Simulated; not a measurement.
# What r²SCAN and CCSD(T) cost for C5H5BrN2

C5H5BrN2 (SMILES BrC=Cc1c[nH]cn1) has 13 atoms, and is taken here as neutral and with spin multiplicity 1. A run at the CCSD(T)/def2-SVP level (155 basis functions) took 68 s, on 4 threads of an Arm Neoverse V1. Every run below took under five minutes.

Neighbour distances include: C–Br 1.89 Å, C–N 1.31 to 1.38 Å, C–C 1.34 to 1.46 Å, N–H 1.01 Å. Single points, run with an electronic-structure code. Each one ran with 4 threads of an Arm Neoverse V1.

| Method | Basis | Energy (hartree) | Correlation energy (hartree) | Wall time | Notes |
| --- | --- | --- | --- | --- | --- |
| MP2 | def2-TZVPP (335 functions) | −2875.11438 | −1.46569 | 14 s | 16 frozen orbitals |
| CCSD(T) | def2-SVP (155 functions) | −2874.28668 | −1.29054 | 68 s | 16 frozen orbitals |

No cost ratio is given, since the runs differ in settings.

Another geometry was used too. Neighbour distances include: C–Br 1.88 Å, C–N 1.30 to 1.37 Å, C–C 1.33 to 1.44 Å, N–H 1.01 Å. Single point, run with an electronic-structure code. Settings: def2-SVP (155 functions); no search from other starts. r²SCAN-D4 took 2.7 s on 4 threads of an Arm Neoverse V1. Result: energy −2876.46964 hartree.

The CCSD(T)/def2-SVP run was launched with `dft run input.yaml --threads 4 --pin off --max-ram 7830MiB --events-out events.jsonl --progress --plain --runs-dir runs`.

Times are wall-clock times, each measured once on a shared host, where other jobs can slow it. The times of the program are those of a development build of December 2026. Unless noted, its times include a search for a lower state from other starts. Results belong to these settings; their convergence is not shown here.
